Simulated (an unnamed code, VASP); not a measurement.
# Timings for La4S4: r²SCAN

The system is a slab of composition La4S4. A relaxation of the atoms at the r²SCAN level (8 atoms, 9×9×1 k mesh) finished in 14 min in the unnamed code, on 1 thread of an AMD EPYC (Zen 3).

Starting cell: 8 atoms, edges of 4.164, 4.164 and 26.899 Å, angles of 90°, 90° and 120°. Relaxation of the atoms, computed with the unnamed code. Further output: fields on a grid. Settings: plane waves to 500 eV with PAW; a 9×9×1 k mesh; no spin polarisation. r²SCAN took 14 min on 1 thread of an AMD EPYC (Zen 3). Result: no gap.

Another structure of this composition, at the start: 8 atoms, edges of 4.105, 4.105 and 26.731 Å, angles of 90°, 90° and 120°. Relaxation of the atoms, computed with VASP 6.6.1. Settings: plane waves to 450 eV with PAW (La, S); a 9×9×1 k mesh; no spin polarisation; PBEsol. Result: no gap.

The r²SCAN run was launched with `dft run input.yaml --threads 1 --pin off --max-ram 2560MiB --backend cpu --events-out ev --progress --plain --runs-dir out`.

Each time is the wall time of a single run on a host shared with other jobs, which makes it rough. The unnamed code was a development build of December 2026, and later builds may differ in speed. Results belong to these settings; their convergence is not shown here.
